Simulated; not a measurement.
# Si3H6BrCl: results and run times by method

Si3H6BrCl (SMILES [SiH3][SiH2][SiH](Cl)Br) has 11 atoms, and is taken here as neutral and with spin multiplicity 1. A run at the CCSD(T)/def2-SVP level (134 basis functions) took 20 s, on 2 threads of an Intel Xeon Platinum 8259CL (Cascade Lake). Every run below took under a minute.

Neighbour distances: Si–Br 2.23 Å, Si–Cl 2.07 Å, Si–Si 2.33 to 2.35 Å, Si–H 1.49 to 1.50 Å. Single points, run with an electronic-structure code. Hardware for each run: 2 threads of an Intel Xeon Platinum 8259CL (Cascade Lake).
- PBE0 (def2-SVPD, 188 functions; also forces): 11 s; energy −3905.00139 hartree, HOMO–LUMO gap 7.12 eV, dipole 1.61 D
- MP2 (def2-TZVPP, 300 functions; 29 frozen orbitals): 15 s; energy −3903.18636 hartree, correlation energy −0.83494 hartree
- CCSD(T) (def2-SVP, 134 functions; 29 frozen orbitals): 20 s; energy −3902.31120 hartree, correlation energy −0.74452 hartree

No ratio to PBE0/def2-SVPD is drawn for MP2/def2-TZVPP or CCSD(T)/def2-SVP, since the runs differ in settings.

Another geometry was used too. Neighbour distances: Si–Br 2.24 Å, Si–Cl 2.03 Å, Si–Si 2.32 to 2.33 Å, Si–H 1.46 to 1.47 Å. Single point, run with an electronic-structure code. Settings: def2-SVP (134 functions); no search from other starts. r²SCAN-D4 took 2.8 s on 2 threads of an Intel Xeon Platinum 8259CL (Cascade Lake). Result: energy −3905.68379 hartree, HOMO–LUMO gap 5.60 eV.

The CCSD(T)/def2-SVP run was launched with `dft run input.yaml --threads 2 --pin off --max-ram 5220MiB --events-out events.jsonl --progress --plain --runs-dir runs`.

Times are wall-clock times, each measured once on a shared host, where other jobs can slow it. The program was a development build of December 2026, and later builds may differ in speed. Unless noted, its times include a search for a lower state from other starts. The results hold for the settings shown, and need not be converged.
